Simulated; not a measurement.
# Sn2GeH6: results and run times by method

Sn2GeH6 has 9 atoms, and is taken here as neutral and with spin multiplicity 1. A run at the r²SCAN-D4/def2-SVP level (114 basis functions) needed 1.3 s, on 2 threads of an Intel Xeon 6975P-C (Granite Rapids). Every run below took under ten seconds.

Neighbour distances: Sn–Sn 2.86 Å, Sn–H 1.74 to 1.96 Å, Ge–H 1.60 to 1.77 Å. No bond of normal length joins GeH2 and Sn2H4, which come within 2.03 Å. Single points, computed with an electronic-structure code. Each one ran with 2 threads of an Intel Xeon 6975P-C (Granite Rapids).
- r²SCAN-D4 (def2-SVP, 114 functions; no search from other starts; core potential): 1.3 s; energy −2509.02749 hartree, HOMO–LUMO gap 2.98 eV
- HF (STO-3G, 78 functions): 0.84 s; energy −13981.69149 hartree

No ratio is drawn from the two times, since the runs differ in settings.

The r²SCAN-D4/def2-SVP run was launched with `dft run input.yaml --threads 2 --pin off --max-ram 4350MiB --events-out events.jsonl --progress --plain --runs-dir runs`.

Times are wall-clock times, each measured once on a host shared with other jobs, which makes it rough. The program was a development build of December 2026, and later builds may differ in speed. Unless noted, its times include a search for a lower state from other starts. The results hold for the settings shown, and need not be converged.
